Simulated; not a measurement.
Bi2Te: results and run times by method

Bi2Te has 3 atoms, and is taken here with a charge of −1 and with spin multiplicity 2. A run at the PBE0-D4/def2-TZVPD level (171 basis functions) took 3.4 s, on 4 threads of an AMD EPYC 9B14, building on an earlier run. Every run below took under ten seconds.

Neighbour distances: Bi–Bi 2.76 Å, Bi–Te 2.91 Å. Single points, computed with an electronic-structure code. Settings: def2-TZVPD (171 functions); unrestricted; no search from other starts; core potential; started from an earlier run. Hardware for each run: 4 threads of an AMD EPYC 9B14.

Method     Energy (hartree)  Wall time
PBE-D4     −697.51239        2.1 s
r²SCAN-D4  −697.75888        4.3 s
PBE0-D4    −697.47421        3.4 s

No ratio to PBE-D4 is drawn for r²SCAN-D4 or PBE0-D4, because of a start from an earlier run. The highest filled level lies above zero in at least one run, where the extra charge is then held only by the finite basis.

The PBE0-D4 run was launched with:
    dft run in.yaml --threads 4 --pin off --events-out ev --progress --plain --max-ram 3916MiB

Times are wall-clock times, each measured once on a host shared with other jobs, which makes it rough. The times of the program are those of a development build of December 2026. The results hold for the settings shown, and need not be converged.
